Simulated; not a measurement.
# How long does r²SCAN take for Ga3Al3N2?

The system is a crystal of composition Ga3Al3N2. A run at the r²SCAN level (8 atoms, 12×12×2 k mesh) took 66 s, on 1 thread of an Intel Xeon at 2.5 GHz (Skylake/Cascade Lake).

Cell: 8 atoms, space group P3m1, edges of 3.076, 3.076 and 14.619 Å, angles of 90°, 90° and 120°, 14.98 Å³ per atom. Single points with forces and stress, computed with an electronic-structure code. Settings: a 12×12×2 k mesh; no spin polarisation. Each one ran with 1 thread of an Intel Xeon at 2.5 GHz (Skylake/Cascade Lake).

| Method | Basis | Gap (eV) | Pressure (GPa) | Largest force (eV/Å) | Wall time |
| --- | --- | --- | --- | --- | --- |
| PBE | PAW, 420 eV | none | 0.0 | 0.011 | 28 s |
| r²SCAN | PAW, 500 eV | none | −3.3 | 0.171 | 66 s |

No cost ratio is given, since the runs differ in settings.

The r²SCAN run was launched with `dft run input.yaml --threads 1 --pin off --max-ram 2560MiB --backend cpu --events-out ev --progress --plain --runs-dir out`.

Times are wall-clock times, each measured once on a shared host, where other jobs can slow it. The program was a development build of December 2026, and later builds may differ in speed. The results hold for the settings shown, and need not be converged.
